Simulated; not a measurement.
The cost of calculations on CH3BrFIn

CH3BrFIn (SMILES [CH3][In]([F])[Br]) has 7 atoms, and is taken here as neutral and with spin multiplicity 1. A run at the CCSD(T)/def2-TZVPP level (202 basis functions) needed 37 s, on 4 threads of an AMD EPYC 9R45 (Zen 5).

Neighbour distances: In–Br 2.45 Å, In–F 1.95 Å, In–C 2.12 Å, C–H 1.09 Å. Single points, computed with an electronic-structure code. Settings: core potential. Each run used 4 threads of an AMD EPYC 9R45 (Zen 5).

Method     Basis                       Energy (hartree)  Correlation energy (hartree)  HOMO–LUMO gap (eV)  Dipole (D)  Wall time  Notes
BLYP-D4    def2-TZVPP (202 functions)  −2904.16017       –                             4.31                –           0.70 s
revPBE-D4  def2-TZVPP (202 functions)  −2903.99220       –                             4.51                –           0.65 s
B97M-V     def2-TZVPP (202 functions)  −2903.70182       –                             4.98                –           2.6 s
r²SCAN-D4  def2-TZVPP (202 functions)  −2904.19146       –                             5.02                3.92        1.4 s      also forces
HSE06-D4   def2-TZVPP (202 functions)  −2903.75578       –                             5.84                –           1.1 s
PBE0-D4    def2-TZVPP (202 functions)  −2903.75932       –                             6.61                –           0.96 s
ωB97X-V    def2-TZVPP (202 functions)  −2903.89685       –                             10.97               –           2.5 s
B2PLYP     def2-TZVPP (202 functions)  −2903.51218       –                             –                   –           1.9 s      15 frozen orbitals
MP2        def2-QZVPP (375 functions)  −2902.42241       −1.52851                      –                   –           5.5 s      15 frozen orbitals
RPA@PBE    def2-TZVPP (202 functions)  −2902.24481       −1.47297                      –                   –           1.8 s      15 frozen orbitals
CCSD(T)    def2-TZVPP (202 functions)  −2901.86362       −1.02753                      –                   –           37 s       15 frozen orbitals

At the same numerical settings on the same kind of machine, B2PLYP/def2-TZVPP took about 0.72 times as long as B97M-V/def2-TZVPP, RPA@PBE/def2-TZVPP about 0.68 times and CCSD(T)/def2-TZVPP about 14 times. A ratio under one can come from fewer iterations or a quieter host. No ratio to B97M-V/def2-TZVPP is drawn for PBE0-D4/def2-TZVPP or MP2/def2-QZVPP, because of different settings or a very short run.

The CCSD(T)/def2-TZVPP run was launched with:
    dft run in.yaml --threads 4 --pin off --events-out ev --progress --plain --max-ram 10444MiB

Times are wall-clock times, each measured once on a shared host, where other jobs can slow it. The times of the program are those of a development build of December 2026. Unless noted, its times include a search for a lower state from other starts. Results belong to these settings; their convergence is not shown here.
